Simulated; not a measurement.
Timings for C5H7NS2: r²SCAN and PBE0

C5H7NS2 (SMILES CCc1ncsc1S) has 15 atoms, and is taken here as neutral and with spin multiplicity 3, which need not be its ground state. A run at the PBE0/def2-SVPD level (230 basis functions) took 14 s, on 4 threads of an Arm Neoverse V1.

Neighbour distances include: C–S 1.74 to 1.77 Å, C–N 1.30 to 1.38 Å, C–C 1.38 to 1.53 Å, S–H 1.36 Å. Single point, run with an electronic-structure code. Settings: def2-SVPD (230 functions); unrestricted. PBE0 took 14 s on 4 threads of an Arm Neoverse V1. Result: energy −1044.77080 hartree.

Another geometry was used too. Neighbour distances include: C–S 1.74 to 1.75 Å, C–N 1.28 to 1.36 Å, C–C 1.37 to 1.53 Å, S–H 1.33 Å. Single point, computed with an electronic-structure code. Settings: def2-SVP (155 functions); unrestricted; no search from other starts. r²SCAN-D4 took 5.7 s on 4 threads of an Arm Neoverse V1. Result: energy −1045.12571 hartree.

The PBE0/def2-SVPD run was launched with:
    dft run input.yaml --threads 4 --pin off --max-ram 7830MiB --events-out events.jsonl --progress --plain --runs-dir runs

Each time is the wall time of a single run on a shared host, where other jobs can slow it. The program was a development build of December 2026, and later builds may differ in speed. Unless noted, its times include a search for a lower state from other starts. Results belong to these settings; their convergence is not shown here.
